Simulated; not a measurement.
# Timings for In13Ga35N48: PBE, HSE06 and more

The system is a periodic cell of composition In13Ga35N48. A run at the HSE06 level (96 atoms, 1×1×1 k mesh) finished in 34 s, on one NVIDIA H100 GPU and 11 threads of an AMD EPYC 7R13 (Zen 3). Every run below took under a minute.

Cell: 96 atoms, space group P1, edges of 9.846, 11.348 and 10.641 Å, angles of 90°, 12.39 Å³ per atom. Single points with forces, populations and analysis of states, computed with an electronic-structure code. Settings: a 1×1×1 k mesh; no spin polarisation. Hardware for each run: one NVIDIA H100 GPU and 11 threads of an AMD EPYC 7R13 (Zen 3).

| Method | Basis | Gap (eV) | Largest force (eV/Å) | Wall time | Notes |
| --- | --- | --- | --- | --- | --- |
| PBE | PAW, 420 eV | 1.10 | 0.095 | 3.3 s | also fields on a grid |
| r²SCAN | PAW, 500 eV | 1.47 | 0.105 | 5.1 s |  |
| HSE06 | PAW, 420 eV | 2.30 | 0.156 | 34 s |  |

No ratio to PBE is drawn for r²SCAN or HSE06, since the runs differ in settings. The gap is 1.20 eV wider with HSE06 than with PBE.

The HSE06 run was launched with `dft run in.yaml --threads 11 --pin off --max-ram 102600MiB --runs-dir r --events-out ev --progress --plain --backend cuda --devices 0, --max-vram 75GiB`.

Times are wall-clock times, each measured once on a shared host, where other jobs can slow it. Other jobs may have used the GPU too. The program was a development build of December 2026, and later builds may differ in speed. Gaps are read on the k mesh, which can miss the band edges. Results belong to these settings; their convergence is not shown here.
